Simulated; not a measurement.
# How long does r²SCAN take for C2H3CaF?

C2H3CaF has 7 atoms, and is taken here as neutral and with spin multiplicity 1. A run at the r²SCAN-D4/def2-SVP level (81 basis functions) finished in 1.7 s, on 1 thread of an Intel Xeon Platinum 8488C (Sapphire Rapids). Every run below took under ten seconds.

Neighbour distances include: Ca–F 1.85 Å, Ca–C 2.63 to 2.81 Å, C–C 1.20 Å, Ca–H 1.69 Å. Single points, computed with an electronic-structure code. Each run used 1 thread of an Intel Xeon Platinum 8488C (Sapphire Rapids).

| Method | Basis | Energy (hartree) | Wall time | Notes |
| --- | --- | --- | --- | --- |
| r²SCAN-D4 | def2-SVP (81 functions) | −855.03882 | 1.7 s | no search from other starts |
| HF | STO-3G (31 functions) | −844.26123 | 0.18 s |  |

No cost ratio is given, since the runs differ in settings.

The r²SCAN-D4/def2-SVP run was launched with `dft run input.yaml --threads 1 --pin off --max-ram 2610MiB --events-out events.jsonl --progress --plain --runs-dir runs`.

Times are wall-clock times, each measured once on a shared host, where other jobs can slow it. The times of the program are those of a development build of December 2026. Unless noted, its times include a search for a lower state from other starts. The results hold for the settings shown, and need not be converged.
